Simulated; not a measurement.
# Timings for C5H11BSi: r²SCAN, CCSD(T) and more

C5H11BSi (SMILES CC1CBC=C[SiH2]1) has 18 atoms, and is taken here as neutral and with spin multiplicity 1. A run at the CCSD(T)/def2-SVP level (157 basis functions) finished in 38 s, on 4 threads of an Arm Neoverse V1.

Neighbour distances include: Si–C 1.89 to 1.90 Å, C–C 1.36 to 1.55 Å, B–C 1.56 to 1.58 Å, Si–H 1.50 Å. Single points, computed with an electronic-structure code. Each one ran with 4 threads of an Arm Neoverse V1.
- MP2 (def2-TZVPP, 382 functions; 11 frozen orbitals): 13 s; energy −510.48891 hartree, correlation energy −1.05306 hartree
- CCSD(T) (def2-SVP, 157 functions; 11 frozen orbitals): 38 s; energy −510.07763 hartree, correlation energy −0.98017 hartree

No cost ratio is given, since the runs differ in settings.

Another geometry was used too. Neighbour distances include: Si–C 1.88 to 1.90 Å, C–C 1.34 to 1.54 Å, B–C 1.55 to 1.58 Å, Si–H 1.47 Å. Single point, computed with an electronic-structure code. Settings: def2-SVP (157 functions); no search from other starts. r²SCAN-D4 took 2.5 s on 4 threads of an Arm Neoverse V1. Result: energy −511.05169 hartree.

The CCSD(T)/def2-SVP run was launched with `dft run input.yaml --threads 4 --pin off --max-ram 7830MiB --events-out events.jsonl --progress --plain --runs-dir runs`.

Times are wall-clock times, each measured once on a host shared with other jobs, which makes it rough. The times of the program are those of a development build of December 2026. Unless noted, its times include a search for a lower state from other starts. The results hold for the settings shown, and need not be converged.
